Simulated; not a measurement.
CH3CaMgS: results and run times by method

CH3CaMgS has 7 atoms, and is taken here with a charge of −1 and with spin multiplicity 1. A run at the r²SCAN-D4/def2-SVPD level (119 basis functions) finished in 3.9 s, on 2 threads of an Arm Neoverse V2. Every run below took under ten seconds.

Neighbour distances include: Ca–S 2.71 Å, Mg–S 3.01 Å, Ca–C 2.63 Å, C–S 1.76 Å. Single points, computed with an electronic-structure code. Each run used 2 threads of an Arm Neoverse V2.

Method     Basis                      Energy (hartree)  Wall time  Notes
r²SCAN-D4  def2-SVPD (119 functions)  −1315.29628       3.9 s      no search from other starts
HF         STO-3G (39 functions)      −1299.02116       0.18 s

No cost ratio is given, since the runs differ in settings.

The r²SCAN-D4/def2-SVPD run was launched with:
    dft run input.yaml --threads 2 --pin off --max-ram 4350MiB --events-out events.jsonl --progress --plain --runs-dir runs

Times are wall-clock times, each measured once on a host shared with other jobs, which makes it rough. The times of the program are those of a development build of December 2026. Unless noted, its times include a search for a lower state from other starts. Results belong to these settings; their convergence is not shown here.
